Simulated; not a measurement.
# How long does r²SCAN take for RhIn2?

The system is a crystal of composition RhIn2. A run at the r²SCAN level (12 atoms, 6×8×4 k mesh) finished in 2.3 min, on 1 thread of an Intel Xeon Platinum 8488C (Sapphire Rapids). Every run below took under five minutes.

Starting cell: 12 atoms, space group Pnma, edges of 6.070, 4.620 and 8.780 Å, angles of 90°, 20.52 Å³ per atom. Relaxation of cell and atoms, run with an electronic-structure code. Settings: plane waves to 420 eV with PAW; a 3×4×2 k mesh; no spin polarisation. PBE took 2.6 min on 1 thread of an Intel Xeon Platinum 8488C (Sapphire Rapids). Result: relaxed volume 20.34 Å³/atom, no gap.

Another cell: 12 atoms, space group Pnma, edges of 6.421, 3.992 and 9.449 Å, angles of 90°, 20.18 Å³ per atom. Single point with forces and stress, computed with an electronic-structure code. Settings: plane waves to 500 eV with PAW; a 6×8×4 k mesh; no spin polarisation. r²SCAN took 2.3 min on 1 thread of an Intel Xeon Platinum 8488C (Sapphire Rapids). Result: no gap, pressure −3.3 GPa, largest force 0.094 eV/Å.

The r²SCAN run was launched with `dft run input.yaml --threads 1 --pin off --max-ram 2560MiB --backend cpu --events-out ev --progress --plain --runs-dir out`.

Times are wall-clock times, each measured once on a host shared with other jobs, which makes it rough. The program was a development build of December 2026, and later builds may differ in speed. The results hold for the settings shown, and need not be converged.
